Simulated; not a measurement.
# What PBE and CCSD(T) cost for CH10N2Si2

CH10N2Si2 (SMILES NC([SiH3])N[SiH3]) has 15 atoms, and is taken here as neutral and with spin multiplicity 1. A run at the CCSD(T)/def2-TZVPP level (317 basis functions) needed 10 s, on one NVIDIA H100 GPU and 2 threads of an AMD EPYC 7R13 (Zen 3). Every run below took under a minute.

Neighbour distances include: Si–N 1.72 Å, Si–C 1.91 Å, C–N 1.44 to 1.46 Å, Si–H 1.48 to 1.49 Å. Single points, run with an electronic-structure code. Each run used one NVIDIA H100 GPU and 2 threads of an AMD EPYC 7R13 (Zen 3).

| Method | Basis | Energy (hartree) | Correlation energy (hartree) | HOMO–LUMO gap (eV) | Dipole (D) | Wall time | Notes |
| --- | --- | --- | --- | --- | --- | --- | --- |
| PBE-D4 | def2-TZVPP (317 functions) | −732.19399 | – | 4.59 | 1.19 | 14 s | also forces |
| r²SCAN-D4 | def2-TZVPP (317 functions) | −732.54431 | – | 5.21 | 1.18 | 15 s | also forces |
| B3LYP-D4 | def2-TZVPP (317 functions) | −732.75787 | – | 6.30 | 1.08 | 7.0 s | also forces |
| PBE0-D4 | def2-TZVPP (317 functions) | −732.26910 | – | 6.71 | – | 8.0 s |  |
| ωB97X-V | def2-TZVPP (317 functions) | −732.55070 | – | 11.03 | – | 12 s |  |
| B2PLYP | def2-TZVPP (317 functions) | −732.31184 | – | – | – | 10 s | 13 frozen orbitals |
| MP2 | def2-QZVPP (611 functions) | −731.47769 | −0.92053 | – | – | 9.0 s | 13 frozen orbitals |
| CCSD(T) | def2-TZVPP (317 functions) | −731.48917 | −0.95785 | – | – | 10 s | 13 frozen orbitals |

No ratio to PBE-D4/def2-TZVPP is drawn for the higher levels, because of different settings or a GPU on a shared host.

The CCSD(T)/def2-TZVPP run was launched with `dft run in.yaml --threads 2 --pin off --events-out ev --progress --plain --max-ram 32768MiB --backend cuda --devices 0, --max-vram 18GiB`.

Times are wall-clock times, each measured once on a shared host, where other jobs can slow it. Other jobs may have used the GPU too. The program was a development build of December 2026, and later builds may differ in speed. Unless noted, its times include a search for a lower state from other starts. The results hold for the settings shown, and need not be converged.
